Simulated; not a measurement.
# Timings for AlSi6: PBE, CCSD(T) and more

AlSi6 has 7 atoms, and is taken here with a charge of +1 and with spin multiplicity 1. A run at the CCSD(T)/def2-TZVPP level (294 basis functions) took 13 min, on 4 threads of an Arm Neoverse V2, building on an earlier run.

Neighbour distances: Si–Si 2.36 to 2.49 Å, Al–Si 2.56 to 2.59 Å. Single points, run with an electronic-structure code. Settings: no search from other starts; started from an earlier run. Each one ran with 4 threads of an Arm Neoverse V2.

| Method | Basis | Energy (hartree) | Correlation energy (hartree) | HOMO–LUMO gap (eV) | Wall time | Notes |
| --- | --- | --- | --- | --- | --- | --- |
| PBE-D4 | def2-TZVP (259 functions) | −1978.19005 | – | 1.89 | 4.4 s | also forces |
| r²SCAN-D4 | def2-TZVP (259 functions) | −1978.96814 | – | 2.04 | 9.5 s |  |
| BHLYP-D4 | def2-TZVP (259 functions) | −1979.11893 | – | 4.47 | 10 s |  |
| PBE0-D4 | def2-TZVP (259 functions) | −1978.32828 | – | 3.18 | 9.5 s |  |
| ωB97M-V | def2-TZVP (259 functions) | −1978.99996 | – | 6.42 | 20 s |  |
| MP2 | def2-TZVP (259 functions) | −1975.93689 | −0.77191 | – | 7.0 s | 35 frozen orbitals |
| CCSD(T) | def2-TZVPP (294 functions) | −1976.01481 | −0.84946 | – | 13 min | 35 frozen orbitals |

No ratio to PBE-D4/def2-TZVP is drawn for the higher levels, since the runs differ in settings.

The CCSD(T)/def2-TZVPP run was launched with `dft run in.yaml --threads 4 --pin off --events-out ev --progress --plain --max-ram 4787MiB`.

Times are wall-clock times, each measured once on a host shared with other jobs, which makes it rough. The program was a development build of December 2026, and later builds may differ in speed. Results belong to these settings; their convergence is not shown here.
